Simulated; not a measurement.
# The cost of calculations on CH4AlBF2Mg

CH4AlBF2Mg has 10 atoms, and is taken here as neutral and with spin multiplicity 1. A run at the CCSD(T)/def2-SVP level (112 basis functions) needed 17 s, on 2 threads of an Arm Neoverse V1. Every run below took under a minute.

Neighbour distances include: Mg–Al 3.08 Å, Al–F 1.66 to 1.78 Å, Mg–F 2.01 Å, Mg–C 2.28 Å. Single points, computed with an electronic-structure code. Hardware for each run: 2 threads of an Arm Neoverse V1.

| Method | Basis | Energy (hartree) | Correlation energy (hartree) | Wall time | Notes |
| --- | --- | --- | --- | --- | --- |
| MP2 | def2-TZVPP (254 functions) | −706.61352 | −1.06226 | 7.2 s | 10 frozen orbitals |
| CCSD(T) | def2-SVP (112 functions) | −705.83614 | −0.76437 | 17 s | 10 frozen orbitals |

No ratio is drawn from the two times, since the runs differ in settings.

Another geometry was used too. Neighbour distances include: Mg–Al 2.78 Å, Al–F 1.66 to 1.78 Å, Mg–F 2.00 Å, Mg–C 2.26 Å. Single point, run with an electronic-structure code. Settings: def2-SVP (112 functions); no search from other starts. r²SCAN-D4 took 2.2 s on 2 threads of an Arm Neoverse V1. Result: energy −707.16305 hartree.

The CCSD(T)/def2-SVP run was launched with `dft run input.yaml --threads 2 --pin off --max-ram 4350MiB --events-out events.jsonl --progress --plain --runs-dir runs`.

Times are wall-clock times, each measured once on a shared host, where other jobs can slow it. The program was a development build of December 2026, and later builds may differ in speed. Unless noted, its times include a search for a lower state from other starts. The results hold for the settings shown, and need not be converged.
